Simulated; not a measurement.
# Mo3O6 at 8 levels of theory: results, times and hardware

Mo3O6 has 9 atoms, and is taken here with a charge of +1 and with spin multiplicity 2. A run at the RPA@PBE/def2-TZVP level (306 basis functions) finished in 32 s, on 4 threads of an Arm Neoverse V2, building on an earlier run. Every run below took under five minutes.

Neighbour distances: Mo–Mo 2.68 to 3.29 Å, Mo–O 1.67 to 1.94 Å. Single points, run with an electronic-structure code. Settings: unrestricted; no search from other starts. Each one ran with 4 threads of an Arm Neoverse V2.

| Method | Basis | Energy (hartree) | Correlation energy (hartree) | Wall time | Notes |
| --- | --- | --- | --- | --- | --- |
| PBE-D4 | def2-TZVP (306 functions) | −655.95206 | – | 12 s | core potential; started from an earlier run |
| B97M-V | def2-TZVP (306 functions) | −656.11618 | – | 49 s | core potential; started from an earlier run |
| r²SCAN-D4 | def2-TZVP (306 functions) | −656.16841 | – | 31 s | core potential; started from an earlier run; also forces |
| HF | STO-3G (111 functions) | −12251.23555 | – | 11 s |  |
| PBE0-D4 | def2-TZVP (306 functions) | −655.69553 | – | 63 s | core potential; started from an earlier run |
| r²SCAN0-D4 | def2-TZVP (306 functions) | −655.83643 | – | 1.8 min | core potential; started from an earlier run |
| MP2 | def2-TZVP (306 functions) | −654.49059 | −2.64259 | 29 s | 6 frozen orbitals; core potential; started from an earlier run |
| RPA@PBE | def2-TZVP (306 functions) | −655.60294 | −4.05339 | 32 s | 6 frozen orbitals; core potential; started from an earlier run |

No ratio to PBE-D4/def2-TZVP is drawn for the higher levels, because of different settings or a start from an earlier run. ⟨S²⟩ of the unrestricted determinant reaches 4.02, against 0.75 for a pure spin state.

The RPA@PBE/def2-TZVP run was launched with `dft run in.yaml --threads 4 --pin off --events-out ev --progress --plain --max-ram 6963MiB`.

Each time is the wall time of a single run on a host shared with other jobs, which makes it rough. The program was a development build of December 2026, and later builds may differ in speed. The results hold for the settings shown, and need not be converged.
